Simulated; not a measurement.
CH4AlOSi at 2 levels of theory: results, times and hardware

CH4AlOSi (SMILES [CH3][Al]1[O][SiH]1) has 8 atoms, and is taken here as neutral and with spin multiplicity 2. A run at the r²SCAN-D4/def2-SVP level (84 basis functions) finished in 3.3 s, on 2 threads of an Arm Neoverse V1. Every run below took under ten seconds.

Neighbour distances include: Al–Si 2.43 Å, Si–O 1.63 Å, Al–O 1.79 Å, Al–C 2.03 Å. Single points, run with an electronic-structure code. Settings: unrestricted. Hardware for each run: 2 threads of an Arm Neoverse V1.

Method     Basis                    Energy (hartree)  Wall time  Notes
r²SCAN-D4  def2-SVP (84 functions)  −647.26812        3.3 s      no search from other starts
HF         STO-3G (32 functions)    −638.12958        0.32 s

No cost ratio is given, since the runs differ in settings.

The r²SCAN-D4/def2-SVP run was launched with:
    dft run input.yaml --threads 2 --pin off --max-ram 4350MiB --events-out events.jsonl --progress --plain --runs-dir runs

Times are wall-clock times, each measured once on a shared host, where other jobs can slow it. The times of the program are those of a development build of December 2026. Unless noted, its times include a search for a lower state from other starts. Results belong to these settings; their convergence is not shown here.
